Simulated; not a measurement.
# GaB2H6O2 at 2 levels of theory: results, times and hardware

GaB2H6O2 (SMILES B[OH+]B[O][GaH2]) has 11 atoms, and is taken here with a charge of +1 and with spin multiplicity 1. A run at the r²SCAN-D4/def2-SVP level (118 basis functions) finished in 2.4 s, on 2 threads of an Arm Neoverse V2. Every run below took under ten seconds.

Neighbour distances include: Ga–O 1.86 Å, B–O 1.28 to 1.49 Å, Ga–H 1.54 to 1.55 Å, O–H 0.97 Å. Single points, run with an electronic-structure code. Hardware for each run: 2 threads of an Arm Neoverse V2.
- r²SCAN-D4 (def2-SVP, 118 functions; no search from other starts): 2.4 s; energy −2127.92182 hartree, HOMO–LUMO gap 5.09 eV
- HF (STO-3G, 44 functions): 0.28 s; energy −2100.79315 hartree

No ratio is drawn from the two times, since the runs differ in settings.

The r²SCAN-D4/def2-SVP run was launched with `dft run input.yaml --threads 2 --pin off --max-ram 4350MiB --events-out events.jsonl --progress --plain --runs-dir runs`.

Each time is the wall time of a single run on a host shared with other jobs, which makes it rough. The times of the program are those of a development build of December 2026. Unless noted, its times include a search for a lower state from other starts. The results hold for the settings shown, and need not be converged.
